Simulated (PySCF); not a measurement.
# What HSE06 and PBE0 cost for C6H8F2

C6H8F2 (SMILES C=C1CC(C(F)F)C1) has 16 atoms, and is taken here as neutral and with spin multiplicity 1. An NMR calculation at the PBE0/pcSseg-1 level (176 basis functions) took 48 s in PySCF, on 1 thread of an Intel Xeon Platinum 8259CL (Cascade Lake). Every run below took under a minute.

Neighbour distances: C–F 1.36 Å, C–C 1.32 to 1.54 Å, C–H 1.08 to 1.10 Å. NMR calculations, run with PySCF 2.14.0 (with in-house routines). Settings: density fitting. Each one ran with 1 thread of an Intel Xeon Platinum 8259CL (Cascade Lake).
- HSE06 (6-31G, 88 functions): 35 s; mean C shielding 122.5 ppm, mean H shielding 29.13 ppm, HOMO–LUMO gap 6.83 eV
- PBE0 (pcSseg-1, 176 functions): 48 s; mean C shielding 104.2 ppm, mean H shielding 27.88 ppm, HOMO–LUMO gap 7.36 eV

No cost ratio is given, since the runs differ in settings.

Times are wall-clock times, each measured once on a shared host, where other jobs can slow it. Results belong to these settings; their convergence is not shown here.
